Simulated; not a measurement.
The cost of calculations on ZrSi3O8

The system is a crystal of composition ZrSi3O8. A run at the HSE06 level (12 atoms, 4×4×4 k mesh) finished in 60 s, on one NVIDIA H100 GPU and 2 threads of an AMD EPYC 7R13 (Zen 3). Every run below took under five minutes.

Cell: 12 atoms, space group Pmm2, edges of 3.470, 5.813 and 5.746 Å, angles of 90°, 9.66 Å³ per atom. Single points with forces, stress and bands on a path, run with an electronic-structure code. Settings: no spin polarisation. Each one ran with one NVIDIA H100 GPU and 2 threads of an AMD EPYC 7R13 (Zen 3).

Method  Basis        k mesh  Gap (eV)  Pressure (GPa)  Largest force (eV/Å)  Wall time  Notes
PBE     PAW, 420 eV  8×4×4   3.73      6.9             0.447                 4.8 s
r²SCAN  PAW, 500 eV  8×4×4   4.43      0.0             0.002                 5.5 s      also fields on a grid
HSE06   PAW, 420 eV  4×4×4   5.48      −1.8            0.332                 60 s
PBE0    PAW, 420 eV  4×4×4   6.24      −1.8            0.325                 63 s       also fields on a grid

No ratio to PBE is drawn for r²SCAN, HSE06 or PBE0, since the runs differ in settings.

Starting cell: 12 atoms, space group Pmm2, edges of 3.552, 5.772 and 6.353 Å, angles of 90°, 10.85 Å³ per atom. Relaxations of cell and atoms, run with an electronic-structure code. Settings: a 6×4×4 k mesh; no spin polarisation. Hardware for each run: one NVIDIA H100 GPU and 2 threads of an AMD EPYC 7R13 (Zen 3).

Method  Basis        Relaxed volume (Å³/atom)  Gap (eV)  Wall time  Notes
PBEsol  PAW, 420 eV  9.71                      3.65      46 s
r²SCAN  PAW, 500 eV  9.66                      4.43      60 s       also fields on a grid

No cost ratio is given, since the runs differ in settings.

Each time is the wall time of a single run on a host shared with other jobs, which makes it rough. Other jobs may have used the GPU too. The times of the program are those of a development build of December 2026. Gaps are read on the k mesh, which can miss the band edges. The results hold for the settings shown, and need not be converged.
